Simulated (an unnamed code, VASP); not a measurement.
# Tl3PS4 at 2 levels of theory: results, times and hardware

The system is a crystal of composition Tl3PS4. A relaxation of cell and atoms at the r²SCAN+rVV10 level (8 atoms, 4×4×4 k mesh) finished in 15 min in VASP, with 1 MPI rank on an Intel Xeon (Emerald Rapids).

Starting cell: 8 atoms, space group Pm-3m, edges of 5.561 Å, angles of 90°, 21.50 Å³ per atom. Relaxation of cell and atoms, computed with VASP 6.6.1. Settings: plane waves to 550 eV with PAW (P, S, Tl_d); a 4×4×4 k mesh; no spin polarisation. r²SCAN+rVV10 took 15 min with 1 MPI rank on an Intel Xeon (Emerald Rapids). Result: relaxed volume 21.93 Å³/atom, no gap.

The time of r²SCAN+rVV10 includes a first relaxation with PBE, which took 1.7 min.

Starting cell: 8 atoms, space group Pm-3m, edges of 6.197 Å, angles of 90°, 29.75 Å³ per atom. Relaxation of cell and atoms, computed with the unnamed code. Settings: plane waves to 420 eV with PAW; a 4×4×4 k mesh; no spin polarisation; PBEsol. Result: relaxed volume 21.50 Å³/atom, no gap.

Each step of the r²SCAN+rVV10 run was launched with `mpirun -np 1 vasp_std > vasp.out`.

Times are wall-clock times, each measured once on a shared host, where other jobs can slow it. The unnamed code was a development build of December 2026. The results hold for the settings shown, and need not be converged.
